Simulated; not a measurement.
# How long does CCSD(T) take for CH3CuF3P?

CH3CuF3P has 9 atoms, and is taken here as neutral and with spin multiplicity 1. A run at the CCSD(T)/def2-SVP level (120 basis functions) needed 68 s, on 2 threads of an Arm Neoverse N1. Every run below took under five minutes.

Neighbour distances include: Cu–P 2.22 Å, Cu–F 2.06 Å, P–F 1.64 Å, C–F 1.40 Å. Single points, computed with an electronic-structure code. Hardware for each run: 2 threads of an Arm Neoverse N1.
- MP2 (def2-TZVPP, 272 functions; 14 frozen orbitals): 19 s; energy −2319.74793 hartree, correlation energy −1.94598 hartree
- CCSD(T) (def2-SVP, 120 functions; 14 frozen orbitals): 68 s; energy −2318.24759 hartree, correlation energy −1.23201 hartree

No ratio is drawn from the two times, since the runs differ in settings.

Another geometry was used too. Neighbour distances include: Cu–P 2.28 Å, Cu–F 2.04 Å, P–F 1.67 Å, C–F 1.39 Å. Single point, run with an electronic-structure code. Settings: def2-SVP (120 functions); no search from other starts. r²SCAN-D4 took 4.8 s on 2 threads of an Arm Neoverse N1. Result: energy −2320.54239 hartree, HOMO–LUMO gap 3.16 eV.

The CCSD(T)/def2-SVP run was launched with `dft run input.yaml --threads 2 --pin off --max-ram 5220MiB --events-out events.jsonl --progress --plain --runs-dir runs`.

Each time is the wall time of a single run on a host shared with other jobs, which makes it rough. The times of the program are those of a development build of December 2026. Unless noted, its times include a search for a lower state from other starts. The results hold for the settings shown, and need not be converged.
